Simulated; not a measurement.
# AlGeNH7: results and run times by method

AlGeNH7 (SMILES [NH3+][AlH][GeH3]) has 10 atoms, and is taken here with a charge of +1 and with spin multiplicity 3, which need not be its ground state. A run at the PBE0/def2-TZVPD level (197 basis functions) took 9.0 s, on 2 threads of an Arm Neoverse V1. Every run below took under ten seconds.

Neighbour distances include: Al–Ge 2.47 Å, Al–N 2.04 Å, Ge–H 1.53 to 1.54 Å, Al–H 1.57 Å. Single point, run with an electronic-structure code. Settings: def2-TZVPD (197 functions); unrestricted. PBE0 took 9.0 s on 2 threads of an Arm Neoverse V1. Result: energy −2377.62066 hartree.

Another geometry was used too. Neighbour distances include: Al–Ge 2.40 Å, Al–N 2.05 Å, Ge–H 1.49 to 1.51 Å, Al–H 1.53 Å. Single point, computed with an electronic-structure code. Settings: def2-SVP (99 functions); unrestricted; no search from other starts. r²SCAN-D4 took 3.6 s on 2 threads of an Arm Neoverse V1. Result: energy −2377.57296 hartree.

The PBE0/def2-TZVPD run was launched with `dft run input.yaml --threads 2 --pin off --max-ram 4350MiB --events-out events.jsonl --progress --plain --runs-dir runs`.

Each time is the wall time of a single run on a shared host, where other jobs can slow it. The times of the program are those of a development build of December 2026. Unless noted, its times include a search for a lower state from other starts. The results hold for the settings shown, and need not be converged.
